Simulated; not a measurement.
# C4H5BCl2: results and run times by method

C4H5BCl2 (SMILES ClB(Cl)C1C2CC21) has 12 atoms, and is taken here as neutral and with spin multiplicity 1. A run at the r²SCAN-D4/def2-SVP level (131 basis functions) finished in 1.6 s, on 4 threads of an Arm Neoverse V2.

Neighbour distances: B–Cl 1.72 Å, C–C 1.48 to 1.51 Å, B–C 1.58 Å, C–H 1.07 to 1.09 Å. Single points, computed with an electronic-structure code. Each run used 4 threads of an Arm Neoverse V2.

| Method | Basis | Energy (hartree) | Wall time | Notes |
| --- | --- | --- | --- | --- |
| r²SCAN-D4 | def2-SVP (131 functions) | −1100.10753 | 1.6 s | no search from other starts |
| HF | STO-3G (48 functions) | −1086.04974 | 0.14 s |  |

No ratio is drawn from the two times, since the runs differ in settings.

The r²SCAN-D4/def2-SVP run was launched with `dft run input.yaml --threads 4 --pin off --max-ram 7830MiB --events-out events.jsonl --progress --plain --runs-dir runs`.

Each time is the wall time of a single run on a host shared with other jobs, which makes it rough. The program was a development build of December 2026, and later builds may differ in speed. Unless noted, its times include a search for a lower state from other starts. The results hold for the settings shown, and need not be converged.
